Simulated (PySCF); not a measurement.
# C5H11As: results and run times by method

C5H11As (SMILES C=CCC[AsH]C) has 17 atoms, and is taken here as neutral and with spin multiplicity 1. An NMR calculation at the PBE0/pcSseg-1 level (181 basis functions) needed 33 s in PySCF, on 1 thread of an AMD EPYC 7R13 (Zen 3). Every run below took under five minutes.

Neighbour distances: C–As 1.97 to 1.99 Å, C–C 1.32 to 1.53 Å, As–H 1.51 Å, C–H 1.08 to 1.10 Å. NMR calculations with field gradients, run with PySCF 2.14.0 (with in-house routines). Settings: density fitting.
- PBE0 (pcSseg-1, 181 functions; also fields on a grid): 33 s on 1 thread of an AMD EPYC 7R13 (Zen 3); mean C shielding 116.8 ppm, mean H shielding 28.79 ppm, HOMO–LUMO gap 7.16 eV
- ωB97X-D (ANO-RCC-VDZP, 152 functions): 61 s on 1 thread of an Arm Neoverse V1; mean C shielding 123.8 ppm, mean H shielding 29.06 ppm, HOMO–LUMO gap 10.29 eV

No ratio is drawn from the two times, since the runs differ in hardware and settings.

Each time is the wall time of a single run on a shared host, where other jobs can slow it. Results belong to these settings; their convergence is not shown here.
